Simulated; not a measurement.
C4H7N: results and run times by method

C4H7N (SMILES C#CNCC) has 12 atoms, and is taken here as neutral and with spin multiplicity 1. A run at the CCSD(T)/def2-TZVPP level (253 basis functions) needed 3.6 min, on 4 threads of an Arm Neoverse N1. Every run below took under five minutes.

Neighbour distances: C–N 1.34 to 1.46 Å, C–C 1.20 to 1.51 Å, N–H 1.01 Å, C–H 1.06 to 1.10 Å. Single points, run with an electronic-structure code. Each one ran with 4 threads of an Arm Neoverse N1.

Method     Basis                       Energy (hartree)  Correlation energy (hartree)  HOMO–LUMO gap (eV)  Dipole (D)  Wall time  Notes
BLYP-D4    def2-TZVPP (253 functions)  −211.31398        –                             4.90                –           3.0 s
revPBE-D4  def2-TZVPP (253 functions)  −211.35310        –                             5.02                –           3.0 s
B97M-V     def2-TZVPP (253 functions)  −211.38201        –                             5.53                –           13 s
r²SCAN-D4  def2-TZVPP (253 functions)  −211.25973        –                             5.72                2.04        6.5 s      also forces
BHLYP-D4   def2-TZVPP (253 functions)  −211.26488        –                             8.86                –           4.0 s
HSE06-D4   def2-TZVPP (253 functions)  −211.12346        –                             6.33                –           4.3 s
PBE0-D4    def2-TZVPP (253 functions)  −211.13628        –                             7.10                –           3.8 s
PBE-QIDH   def2-TZVPP (253 functions)  −211.09700        –                             –                   –           8.5 s      5 frozen orbitals
MP2        def2-QZVPP (495 functions)  −210.92464        −0.91602                      –                   –           34 s       5 frozen orbitals
RPA@PBE    def2-TZVPP (253 functions)  −211.35113        −1.39836                      –                   –           7.5 s      5 frozen orbitals
CCSD(T)    def2-TZVPP (253 functions)  −210.93388        −0.93483                      –                   –           3.6 min    5 frozen orbitals

On like hardware and at like settings, PBE-QIDH/def2-TZVPP took about 2.8 times as long as BLYP-D4/def2-TZVPP, RPA@PBE/def2-TZVPP about 2.5 times and CCSD(T)/def2-TZVPP about 71 times. No ratio to BLYP-D4/def2-TZVPP is drawn for r²SCAN-D4/def2-TZVPP or MP2/def2-QZVPP, since the runs differ in settings.

The CCSD(T)/def2-TZVPP run was launched with:
    dft run in.yaml --threads 4 --pin off --events-out ev --progress --plain --max-ram 10444MiB

Times are wall-clock times, each measured once on a host shared with other jobs, which makes it rough. The times of the program are those of a development build of December 2026. Unless noted, its times include a search for a lower state from other starts. The results hold for the settings shown, and need not be converged.
